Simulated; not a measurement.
# The cost of calculations on CH2GaInS

CH2GaInS has 6 atoms, and is taken here as neutral and with spin multiplicity 1. A run at the r²SCAN-D4/def2-SVP level (100 basis functions) took 3.9 s, on 1 thread of an Arm Neoverse V2. Every run below took under ten seconds.

Neighbour distances include: In–Ga 3.27 Å, In–C 2.41 Å, Ga–S 2.25 Å, C–S 1.88 Å. Single points, run with an electronic-structure code. Each one ran with 1 thread of an Arm Neoverse V2.

| Method | Basis | Energy (hartree) | HOMO–LUMO gap (eV) | Wall time | Notes |
| --- | --- | --- | --- | --- | --- |
| r²SCAN-D4 | def2-SVP (100 functions) | −2552.12280 | 2.35 | 3.9 s | no search from other starts; core potential |
| HF | STO-3G (61 functions) | −8015.42514 | – | 7.2 s |  |

No cost ratio is given, since the runs differ in settings.

The r²SCAN-D4/def2-SVP run was launched with `dft run input.yaml --threads 1 --pin off --max-ram 2610MiB --events-out events.jsonl --progress --plain --runs-dir runs`.

Times are wall-clock times, each measured once on a host shared with other jobs, which makes it rough. The program was a development build of December 2026, and later builds may differ in speed. Unless noted, its times include a search for a lower state from other starts. Results belong to these settings; their convergence is not shown here.
